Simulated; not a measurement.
# Timings for CH5Si2: HF and r²SCAN

CH5Si2 (SMILES [H+].[Si-2]=C[SiH3]) has 8 atoms, and is taken here with a charge of −1 and with spin multiplicity 1. A run at the r²SCAN-D4/def2-SVPD level (108 basis functions) took 1.4 s, on 2 threads of an Arm Neoverse V2. Every run below took under ten seconds.

Neighbour distances: Si–C 1.79 to 1.83 Å, Si–H 1.49 to 1.50 Å, C–H 1.09 Å. No bond of normal length joins CH4Si2 and H, which come within 1.97 Å. Single points, run with an electronic-structure code. Each one ran with 2 threads of an Arm Neoverse V2.

| Method | Basis | Energy (hartree) | Wall time | Notes |
| --- | --- | --- | --- | --- |
| r²SCAN-D4 | def2-SVPD (108 functions) | −619.76373 | 1.4 s | no search from other starts |
| HF | STO-3G (28 functions) | −611.19124 | 0.08 s |  |

No ratio is drawn from the two times, since the runs differ in settings.

The r²SCAN-D4/def2-SVPD run was launched with `dft run input.yaml --threads 2 --pin off --max-ram 4350MiB --events-out events.jsonl --progress --plain --runs-dir runs`.

Each time is the wall time of a single run on a shared host, where other jobs can slow it. The program was a development build of December 2026, and later builds may differ in speed. Unless noted, its times include a search for a lower state from other starts. The results hold for the settings shown, and need not be converged.
